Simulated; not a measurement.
C3H4F at 12 levels of theory: results, times and hardware

C3H4F (SMILES [CH]=CCF) has 8 atoms, and is taken here as neutral and with spin multiplicity 2. A run at the CCSD(T)/def2-QZVPP level (348 basis functions) finished in 34 s, on one NVIDIA H100 GPU and 2 threads of an AMD EPYC 7R13 (Zen 3). Every run below took under a minute.

Neighbour distances: C–F 1.38 Å, C–C 1.30 to 1.49 Å, C–H 1.08 to 1.10 Å. Single points, computed with an electronic-structure code. Settings: unrestricted.

Method        Basis                       Energy (hartree)  Correlation energy (hartree)  Dipole (D)  Wall time  Hardware                                            Notes
LDA           def2-TZVPP (180 functions)  −214.79864        –                             –           2.8 s      2 threads, AMD EPYC 7R13 (Zen 3)
revPBE-D4     def2-TZVPP (180 functions)  −216.48873        –                             –           3.3 s      2 threads, AMD EPYC 7R13 (Zen 3)
B97M-V        def2-TZVPP (180 functions)  −216.50470        –                             –           12 s       2 threads, AMD EPYC 7R13 (Zen 3)
r²SCAN-D4     def2-TZVPP (180 functions)  −216.42930        –                             1.68        7.5 s      2 threads, AMD EPYC 7R13 (Zen 3)                    also forces
CAM-B3LYP-D4  def2-TZVPP (180 functions)  −216.45432        –                             –           7.5 s      2 threads, AMD EPYC 7R13 (Zen 3)
HSE06-D4      def2-TZVPP (180 functions)  −216.29144        –                             –           8.5 s      2 threads, AMD EPYC 7R13 (Zen 3)
PBE0-D4       def2-TZVPP (180 functions)  −216.30270        –                             –           4.6 s      2 threads, AMD EPYC 7R13 (Zen 3)
PBE-QIDH      def2-TZVPP (180 functions)  −216.26424        –                             –           7.0 s      2 threads, AMD EPYC 7R13 (Zen 3)                    4 frozen orbitals
CCSD(T)       def2-TZVPP (180 functions)  −216.12800        −0.76042                      –           14 s       1 × NVIDIA H100 + 2 threads, AMD EPYC 7R13 (Zen 3)  4 frozen orbitals
CCSD(T)       def2-QZVPP (348 functions)  −216.18791        −0.81082                      –           34 s       1 × NVIDIA H100 + 2 threads, AMD EPYC 7R13 (Zen 3)  4 frozen orbitals

No ratio to LDA/def2-TZVPP is drawn for the higher levels, because of different hardware or settings or searches for a lower state. ⟨S²⟩ of the unrestricted determinant reaches 0.93, against 0.75 for a pure spin state. A busy host probably lengthened several of these runs.

Another geometry was used too. Neighbour distances: C–F 1.38 Å, C–C 1.32 to 1.50 Å, C–H 1.09 to 1.11 Å. Single points, run with an electronic-structure code. Settings: def2-SVP (76 functions); unrestricted. Each run used 1 thread of an Arm Neoverse V2.

Method  Energy (hartree)  Correlation energy (hartree)  Wall time  Notes
PBE     −216.03018        –                             2.3 s
HF      −215.11089        –                             0.72 s
MP2     −215.65362        −0.54273                      0.86 s     4 frozen orbitals

No ratio to PBE is drawn for MP2, because of searches for a lower state. ⟨S²⟩ of the unrestricted determinant reaches 0.97, against 0.75 for a pure spin state.

The CCSD(T)/def2-QZVPP run was launched with:
    dft run in.yaml --threads 2 --pin off --events-out ev --progress --plain --max-ram 32768MiB --backend cuda --devices 0, --max-vram 18GiB

Times are wall-clock times, each measured once on a shared host, where other jobs can slow it. Other jobs may have used the GPU too. The times of the program are those of a development build of December 2026. Unless noted, its times include a search for a lower state from other starts. The results hold for the settings shown, and need not be converged.
